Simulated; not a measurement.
# Timings for C3H10Ge: LDA, CCSD(T) and more

C3H10Ge (SMILES CC[CH2][GeH3]) has 14 atoms, and is taken here as neutral and with spin multiplicity 1. A run at the CCSD(T)/def2-TZVPP level (281 basis functions) finished in 2.9 min, on 4 threads of an Intel Xeon at 2.8 GHz.

Neighbour distances: Ge–C 1.96 Å, C–C 1.52 Å, Ge–H 1.54 Å, C–H 1.09 to 1.10 Å. Single points, computed with an electronic-structure code. Each one ran with 4 threads of an Intel Xeon at 2.8 GHz.

| Method | Basis | Energy (hartree) | Correlation energy (hartree) | HOMO–LUMO gap (eV) | Dipole (D) | Wall time | Notes |
| --- | --- | --- | --- | --- | --- | --- | --- |
| LDA | def2-TZVPP (281 functions) | −2193.04555 | – | 7.02 | – | 1.4 s |  |
| revPBE-D4 | def2-TZVPP (281 functions) | −2197.20655 | – | 7.15 | – | 2.1 s |  |
| B97M-V | def2-TZVPP (281 functions) | −2196.99733 | – | 7.59 | – | 8.5 s |  |
| r²SCAN-D4 | def2-TZVPP (281 functions) | −2197.29211 | – | 7.89 | 0.88 | 4.4 s | also forces |
| HSE06-D4 | def2-TZVPP (281 functions) | −2196.96278 | – | 8.33 | – | 3.5 s |  |
| PBE0-D4 | def2-TZVPP (281 functions) | −2196.97128 | – | 9.10 | – | 3.3 s |  |
| r²SCAN0-D4 | def2-TZVPP (281 functions) | −2197.26696 | – | 9.61 | – | 4.1 s |  |
| PBE-QIDH | def2-TZVPP (281 functions) | −2196.62420 | – | – | – | 6.0 s | 12 frozen orbitals |
| MP2 | def2-QZVPP (560 functions) | −2195.97963 | −1.10053 | – | – | 27 s | 12 frozen orbitals |
| RPA@PBE | def2-TZVPP (281 functions) | −2196.13302 | −1.35808 | – | – | 5.0 s | 12 frozen orbitals |
| CCSD(T) | def2-TZVPP (281 functions) | −2195.71526 | −0.88402 | – | – | 2.9 min | 12 frozen orbitals |

On like hardware and at like settings, PBE-QIDH/def2-TZVPP took about 4.3 times as long as LDA/def2-TZVPP, RPA@PBE/def2-TZVPP about 3.5 times and CCSD(T)/def2-TZVPP about 120 times. No ratio to LDA/def2-TZVPP is drawn for r²SCAN-D4/def2-TZVPP or MP2/def2-QZVPP, since the runs differ in settings.

The CCSD(T)/def2-TZVPP run was launched with `dft run in.yaml --threads 4 --pin off --events-out ev --progress --plain --max-ram 10444MiB`.

Times are wall-clock times, each measured once on a shared host, where other jobs can slow it. The times of the program are those of a development build of December 2026. Unless noted, its times include a search for a lower state from other starts. The results hold for the settings shown, and need not be converged.
